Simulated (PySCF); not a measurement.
# Timings for TlS: revPBE, B3LYP and more

TlS has 2 atoms, and is taken here with a charge of +1 and with spin multiplicity 1. A run at the B3LYP level (44 basis functions) finished in 0.50 s in PySCF, on 2 threads of an Arm Neoverse V1, building on an earlier run.

No bond of normal length joins Tl and S, which come within 3.16 Å. Single points with forces, computed with PySCF 2.14.0. Settings: Tl def2-SVP with ECP60, S def2-SVP (44 functions); density fitting; started from an earlier run. Each run used 2 threads of an Arm Neoverse V1.

| Method | Energy (hartree) | HOMO–LUMO gap (eV) | Wall time |
| --- | --- | --- | --- |
| revPBE | −570.24336 | – | 4.3 s |
| r²SCAN | −570.26942 | – | 5.4 s |
| B3LYP | −570.31416 | 0.97 | 0.50 s |
| ωB97X | −570.26186 | 6.50 | 0.80 s |

No ratio to revPBE is drawn for r²SCAN, B3LYP or ωB97X, because of a start from an earlier run.

The B3LYP run was launched with `OMP_NUM_THREADS=2 python run.py`.

Each time is the wall time of a single run on a host shared with other jobs, which makes it rough. The results hold for the settings shown, and need not be converged.
